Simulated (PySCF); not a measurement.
# What CAM-B3LYP and PBE0 cost for CH3Cl2MgN

CH3Cl2MgN has 8 atoms, and is taken here as neutral and with spin multiplicity 1. An NMR calculation at the PBE0/pcSseg-2 level (228 basis functions) took 32 s in PySCF, on 1 thread of an Arm Neoverse V1. Every run below took under a minute.

Neighbour distances include: Mg–Cl 2.24 to 2.25 Å, Mg–N 2.12 Å, C–N 1.27 Å, N–H 1.02 Å. TDDFT calculation with polarisability, computed with PySCF 2.14.0 (with in-house routines). Settings: def2-SVPD (139 functions); density fitting. CAM-B3LYP (6 singlets and 2 triplets) took 18 s on 1 thread of an Arm Neoverse V1. Result: lowest singlet excitation 5.50 eV, HOMO–LUMO gap 8.04 eV.

The geometry is the same as above. NMR calculation with field gradients, computed with PySCF 2.14.0 (with in-house routines). Settings: pcSseg-2 (228 functions); density fitting. PBE0 took 32 s on 1 thread of an Arm Neoverse V1. Result: mean C shielding −8.9 ppm, mean H shielding 22.38 ppm, HOMO–LUMO gap 5.42 eV.

Times are wall-clock times, each measured once on a host shared with other jobs, which makes it rough. The results hold for the settings shown, and need not be converged.
